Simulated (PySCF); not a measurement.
C3H3N4Tl at 2 levels of theory: results, times and hardware

C3H3N4Tl has 11 atoms, and is taken here as neutral and with spin multiplicity 1. A run at the ωB97X level (139 basis functions) finished in 6.8 s in PySCF, on 4 threads of an Arm Neoverse V2, building on an earlier run. Every run below took under ten seconds.

Neighbour distances: Tl–N 2.42 Å, Tl–C 2.14 Å, C–N 1.16 Å, N–H 1.02 Å. Single points with forces, computed with PySCF 2.14.0. Settings: Tl def2-SVP with ECP60, C def2-SVP, N def2-SVP, H def2-SVP (139 functions); density fitting; started from an earlier run. Each run used 4 threads of an Arm Neoverse V2.

Method  Energy (hartree)  HOMO–LUMO gap (eV)  Dipole (D)  Wall time
HF      −504.34298        14.04               5.88        2.6 s
ωB97X   −507.25733        12.23               5.97        6.8 s

No ratio is drawn from the two times, because of a start from an earlier run.

The ωB97X run was launched with:
    OMP_NUM_THREADS=4 python run.py

Each time is the wall time of a single run on a shared host, where other jobs can slow it. Results belong to these settings; their convergence is not shown here.
